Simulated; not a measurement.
# The cost of calculations on LiGd2Ge2

The system is a crystal of composition LiGd2Ge2. A relaxation of cell and atoms at the r²SCAN level (10 atoms, 6×6×8 k mesh) needed 21 min, on 4 threads of an Intel Xeon at 2.5 GHz (Skylake/Cascade Lake).

Starting cell: 10 atoms, space group P4/mbm, edges of 7.353, 7.353 and 4.178 Å, angles of 90°, 22.59 Å³ per atom. Relaxations of cell and atoms, run with an electronic-structure code. Further output: populations. Settings: a 6×6×8 k mesh; spin-polarised. Each run used 4 threads of an Intel Xeon at 2.5 GHz (Skylake/Cascade Lake).

| Method | Basis | Relaxed volume (Å³/atom) | Gap (eV) | Net moment (μB) | Wall time | Notes |
| --- | --- | --- | --- | --- | --- | --- |
| PBE | PAW, 420 eV | 22.94 | none | 29.80 | 11 min |  |
| PBEsol+U | PAW, 420 eV | 22.03 | none | 29.66 | 12 min | U = 6 eV on Gd |
| r²SCAN | PAW, 500 eV | 22.75 | none | 30.14 | 21 min | also fields on a grid |

No ratio to PBE is drawn for r²SCAN, since the runs differ in settings.

The r²SCAN run was launched with `dft run input.yaml --threads 4 --pin off --max-ram 10240MiB --backend cpu --events-out ev --progress --plain --runs-dir out`.

Times are wall-clock times, each measured once on a shared host, where other jobs can slow it. The times of the program are those of a development build of December 2026. With spin, its times can include a search for a lower state. Some runs may not have reached the lowest state. The results hold for the settings shown, and need not be converged.
